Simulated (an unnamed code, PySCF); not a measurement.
# How long does PBE0 take for C3H10O2Si?

C3H10O2Si (SMILES CO[SiH](C)OC) has 16 atoms, and is taken here as neutral and with spin multiplicity 1. A TDDFT calculation at the PBE0/def2-SVPD level (210 basis functions) finished in 27 s in PySCF, on 1 thread of an Arm Neoverse V1.

Neighbour distances include: Si–O 1.62 to 1.63 Å, Si–C 1.89 Å, C–O 1.40 Å, Si–H 1.47 Å. Single points, computed with the unnamed code. Hardware for each run: 2 threads of an Intel Xeon at 2.5 GHz (Skylake/Cascade Lake).
- r²SCAN-D4 (def2-SVP, 138 functions; no search from other starts): energy −559.87081 hartree
- HF (STO-3G, 44 functions): energy −551.38161 hartree

Another geometry was used too. Neighbour distances include: Si–O 1.63 Å, Si–C 1.89 Å, C–O 1.40 Å, Si–H 1.46 Å. TDDFT calculation with polarisability, computed with PySCF 2.14.0 (with in-house routines). Settings: def2-SVPD (210 functions); density fitting. PBE0 (6 singlets and 2 triplets) took 27 s on 1 thread of an Arm Neoverse V1. Result: lowest singlet excitation 7.47 eV, HOMO–LUMO gap 8.59 eV.

The r²SCAN-D4/def2-SVP run was launched with `dft run input.yaml --threads 2 --pin off --max-ram 4350MiB --events-out events.jsonl --progress --plain --runs-dir runs`.

Each time is the wall time of a single run on a shared host, where other jobs can slow it. The results hold for the settings shown, and need not be converged.
